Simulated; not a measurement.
# C3H4OS: results and run times by method

C3H4OS (SMILES C#CSCO) has 9 atoms, and is taken here as neutral and with spin multiplicity 1. A run at the CCSD(T)/def2-TZVPP level (222 basis functions) took 2.4 min, on 2 threads of an Arm Neoverse V2. Every run below took under five minutes.

Neighbour distances include: C–S 1.67 to 1.83 Å, C–O 1.38 Å, C–C 1.20 Å, O–H 0.96 Å. Single points, computed with an electronic-structure code. Hardware for each run: 2 threads of an Arm Neoverse V2.

| Method | Basis | Energy (hartree) | Correlation energy (hartree) | HOMO–LUMO gap (eV) | Dipole (D) | Wall time | Notes |
| --- | --- | --- | --- | --- | --- | --- | --- |
| LDA | def2-TZVPP (222 functions) | −587.15989 | – | 4.29 | – | 1.5 s |  |
| BLYP-D4 | def2-TZVPP (222 functions) | −590.10429 | – | 4.32 | – | 2.7 s |  |
| B97M-V | def2-TZVPP (222 functions) | −590.02320 | – | 4.89 | – | 11 s |  |
| r²SCAN-D4 | def2-TZVPP (222 functions) | −590.01258 | – | 4.80 | 1.14 | 6.0 s | also forces |
| HSE06-D4 | def2-TZVPP (222 functions) | −589.77161 | – | 5.68 | – | 4.3 s |  |
| LC-ωPBE | def2-TZVPP (222 functions) | −589.89710 | – | 11.36 | – | 3.2 s |  |
| PBE0-D4 | def2-TZVPP (222 functions) | −589.78917 | – | 6.45 | – | 4.0 s |  |
| PBE-QIDH | def2-TZVPP (222 functions) | −589.66651 | – | – | – | 7.5 s | 9 frozen orbitals |
| MP2 | def2-QZVPP (418 functions) | −589.30137 | −0.95165 | – | – | 33 s | 9 frozen orbitals |
| RPA@PBE | def2-TZVPP (222 functions) | −589.68535 | −1.41094 | – | – | 7.5 s | 9 frozen orbitals |
| CCSD(T) | def2-TZVPP (222 functions) | −589.28840 | −0.95839 | – | – | 2.4 min | 9 frozen orbitals |

At the same numerical settings on the same kind of machine, PBE-QIDH/def2-TZVPP took about 5.0 times as long as LDA/def2-TZVPP, RPA@PBE/def2-TZVPP about 5.0 times and CCSD(T)/def2-TZVPP about 97 times. No ratio to LDA/def2-TZVPP is drawn for r²SCAN-D4/def2-TZVPP or MP2/def2-QZVPP, since the runs differ in settings.

The CCSD(T)/def2-TZVPP run was launched with `dft run in.yaml --threads 2 --pin off --events-out ev --progress --plain --max-ram 4352MiB`.

Each time is the wall time of a single run on a shared host, where other jobs can slow it. The program was a development build of December 2026, and later builds may differ in speed. Unless noted, its times include a search for a lower state from other starts. The results hold for the settings shown, and need not be converged.
